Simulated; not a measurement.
What r²SCAN and CCSD(T) cost for C5H5B2N

C5H5B2N (SMILES BC1=CC=CB1C#N) has 13 atoms, and is taken here as neutral and with spin multiplicity 1. A run at the CCSD(T)/def2-SVP level (137 basis functions) took 1.8 min, on 2 threads of an AMD EPYC (Zen 3).

Neighbour distances include: C–N 1.16 Å, C–C 1.35 to 1.50 Å, B–C 1.53 to 1.58 Å, C–H 1.09 to 1.10 Å. Single points, run with an electronic-structure code. Each run used 2 threads of an AMD EPYC (Zen 3).

Method   Basis                       Energy (hartree)  Correlation energy (hartree)  Wall time  Notes
MP2      def2-TZVPP (318 functions)  −297.25618        −1.13149                      46 s       8 frozen orbitals
CCSD(T)  def2-SVP (137 functions)    −296.82798        −1.03209                      1.8 min    8 frozen orbitals

No cost ratio is given, since the runs differ in settings.

Another geometry was used too. Neighbour distances include: C–N 1.15 Å, C–C 1.34 to 1.47 Å, B–C 1.51 to 1.60 Å, C–H 1.08 Å. Single point, computed with an electronic-structure code. Settings: def2-SVP (137 functions); no search from other starts. r²SCAN-D4 took 6.3 s on 2 threads of an AMD EPYC (Zen 3). Result: energy −297.50426 hartree, HOMO–LUMO gap 1.83 eV.

The CCSD(T)/def2-SVP run was launched with:
    dft run input.yaml --threads 2 --pin off --max-ram 5220MiB --events-out events.jsonl --progress --plain --runs-dir runs

Times are wall-clock times, each measured once on a shared host, where other jobs can slow it. The program was a development build of December 2026, and later builds may differ in speed. Unless noted, its times include a search for a lower state from other starts. Results belong to these settings; their convergence is not shown here.
